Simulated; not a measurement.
# How long does r²SCAN take for ZrTiO3?

The system is a crystal of composition ZrTiO3. A run at the r²SCAN level (10 atoms, 10×10×6 k mesh) finished in 8.3 min, on 1 thread of an Intel Xeon Platinum 8259CL (Cascade Lake).

Cell: 10 atoms, space group Cmcm, edges of 5.215, 5.215 and 6.926 Å, angles of 90°, 90° and 145.8°, 10.59 Å³ per atom. Single points with forces, stress and populations, run with an electronic-structure code. Settings: a 10×10×6 k mesh; spin-polarised. Each run used 1 thread of an Intel Xeon Platinum 8259CL (Cascade Lake).

| Method | Basis | Gap (eV) | Pressure (GPa) | Largest force (eV/Å) | Net moment (μB) | Wall time | Notes |
| --- | --- | --- | --- | --- | --- | --- | --- |
| PBE | PAW, 420 eV | none | 0.0 | 0.004 | 0.50 | 5.9 min | started from an earlier run; also bands on a path, DOS, Bader charges and fields on a grid |
| r²SCAN | PAW, 500 eV | none | −3.8 | 0.149 | 0.72 | 8.3 min |  |

No cost ratio is given, since the runs differ in settings.

The r²SCAN run was launched with `dft run input.yaml --threads 1 --pin off --max-ram 2560MiB --backend cpu --events-out ev --progress --plain --runs-dir out`.

Times are wall-clock times, each measured once on a host shared with other jobs, which makes it rough. The times of the program are those of a development build of December 2026. With spin, its times can include a search for a lower state. Some runs may not have reached the lowest state. Results belong to these settings; their convergence is not shown here.
